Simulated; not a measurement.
# PbSe: results and run times by method

The system is a crystal of composition PbSe. A run at the HSE06 level (4 atoms, 4×4×4 k mesh) took 68 s, on 2 threads of an Arm Neoverse V2. Every run below took under five minutes.

Cell: 4 atoms, space group P4/nmm, edges of 5.349, 5.349 and 4.221 Å, angles of 90°, 30.20 Å³ per atom. Single points with forces, stress, populations and fields on a grid, computed with an electronic-structure code. Settings: no spin polarisation. Hardware for each run: 2 threads of an Arm Neoverse V2.

| Method | Basis | k mesh | Gap (eV) | Pressure (GPa) | Largest force (eV/Å) | Wall time | Notes |
| --- | --- | --- | --- | --- | --- | --- | --- |
| PBE | PAW, 420 eV | 6×6×8 | 0.43 | 0.0 | 0.001 | 42 s | also bands on a path, DOS and Bader charges |
| r²SCAN | PAW, 500 eV | 6×6×8 | 0.71 | −1.1 | 0.107 | 19 s |  |
| HSE06 | PAW, 420 eV | 4×4×4 | 1.32 | −1.2 | 0.142 | 68 s |  |

No ratio to PBE is drawn for r²SCAN or HSE06, since the runs differ in settings.

The HSE06 run was launched with `dft run input.yaml --threads 2 --pin off --max-ram 2662MiB --backend cpu --events-out ev --progress --plain --runs-dir out`.

Each time is the wall time of a single run on a host shared with other jobs, which makes it rough. The program was a development build of December 2026, and later builds may differ in speed. Gaps are read on the k mesh, which can miss the band edges. Results belong to these settings; their convergence is not shown here.
